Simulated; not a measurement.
# What PBE and CCSD(T) cost for CH2AlClF

CH2AlClF has 6 atoms, and is taken here with a charge of −1 and with spin multiplicity 1. A run at the CCSD(T)/def2-TZVPPD level (210 basis functions) took 68 s, on 2 threads of an Intel Xeon Platinum 8375C (Ice Lake). Every run below took under five minutes.

Neighbour distances: Al–Cl 2.17 Å, Al–C 1.79 Å, F–H 1.04 Å, C–H 1.10 Å. No bond of normal length joins HF and CHAlCl, which come within 1.58 Å. Single points, computed with an electronic-structure code. Settings: def2-TZVPPD (210 functions). Each run used 2 threads of an Intel Xeon Platinum 8375C (Ice Lake).

| Method | Energy (hartree) | Correlation energy (hartree) | HOMO–LUMO gap (eV) | Wall time | Notes |
| --- | --- | --- | --- | --- | --- |
| PBE-D4 | −841.42412 | – | – | 2.5 s |  |
| r²SCAN-D4 | −841.76045 | – | – | 3.4 s |  |
| B3LYP-D4 | −841.93122 | – | – | 3.4 s |  |
| PBE0-D4 | −841.47064 | – | 2.83 | 3.1 s |  |
| ωB97M-V | −841.79085 | – | – | 11 s |  |
| CCSD(T) | −840.72865 | −0.79978 | – | 68 s | 12 frozen orbitals |

With matching settings and hardware, r²SCAN-D4 took about 1.4 times as long as PBE-D4, ωB97M-V about 4.5 times and CCSD(T) about 27 times.

The CCSD(T) run was launched with `dft run in.yaml --threads 2 --pin off --events-out ev --progress --plain --max-ram 4352MiB`.

Times are wall-clock times, each measured once on a host shared with other jobs, which makes it rough. The program was a development build of December 2026, and later builds may differ in speed. Unless noted, its times include a search for a lower state from other starts. Results belong to these settings; their convergence is not shown here.
